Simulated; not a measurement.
# What PBE and CCSD(T) cost for C5H16AlN

C5H16AlN has 23 atoms, and is taken here as neutral and with spin multiplicity 1. A run at the CCSD(T)/def2-SVP level (182 basis functions) finished in 2.4 s, on one NVIDIA H100 GPU and 2 threads of an AMD EPYC 7R13 (Zen 3), building on an earlier run. Every run below took under ten seconds.

Neighbour distances include: Al–N 2.09 Å, Al–C 1.99 Å, C–N 1.46 Å, N–H 1.02 Å. Single points, run with an electronic-structure code. Settings: no search from other starts. Hardware for each run: one NVIDIA H100 GPU and 2 threads of an AMD EPYC 7R13 (Zen 3).

| Method | Basis | Energy (hartree) | Correlation energy (hartree) | HOMO–LUMO gap (eV) | Dipole (D) | Wall time | Notes |
| --- | --- | --- | --- | --- | --- | --- | --- |
| PBE-D4 | def2-TZVP (319 functions) | −496.99791 | – | 5.06 | 4.68 | 1.9 s | started from an earlier run; also forces |
| B97M-V | def2-TZVP (319 functions) | −497.42141 | – | 5.51 | – | 2.6 s | started from an earlier run |
| r²SCAN-D4 | def2-TZVP (319 functions) | −497.30331 | – | 5.92 | – | 2.0 s | started from an earlier run |
| HF | 6-31G (99 functions) | −494.91808 | – | 14.34 | – | 1.1 s |  |
| B3LYP-D4 | 6-31G (99 functions) | −497.34925 | – | 7.36 | – | 1.2 s |  |
| BHLYP-D4 | def2-TZVP (319 functions) | −497.34078 | – | 8.97 | – | 1.8 s | started from an earlier run |
| PBE0-D4 | def2-TZVP (319 functions) | −497.06813 | – | 7.15 | – | 1.9 s | started from an earlier run |
| B2PLYP | def2-TZVP (319 functions) | −497.10894 | – | – | – | 2.2 s | 11 frozen orbitals; started from an earlier run |
| MP2 | def2-TZVP (319 functions) | −496.32406 | −1.17112 | – | – | 1.6 s | 11 frozen orbitals; started from an earlier run |
| RPA@PBE | def2-TZVP (319 functions) | −497.07362 | −1.98952 | – | – | 2.6 s | 11 frozen orbitals; started from an earlier run |
| CCSD(T) | def2-SVP (182 functions) | −495.91388 | −1.11745 | – | – | 2.4 s | 11 frozen orbitals; started from an earlier run |

No ratio to PBE-D4/def2-TZVP is drawn for the higher levels, since the runs differ in settings.

The CCSD(T)/def2-SVP run was launched with `dft run in.yaml --threads 2 --pin off --events-out ev --progress --plain --max-ram 20480MiB --backend cuda --devices 0, --max-vram 18GiB`.

Times are wall-clock times, each measured once on a host shared with other jobs, which makes it rough. Other jobs may have used the GPU too. The program was a development build of December 2026, and later builds may differ in speed. Results belong to these settings; their convergence is not shown here.
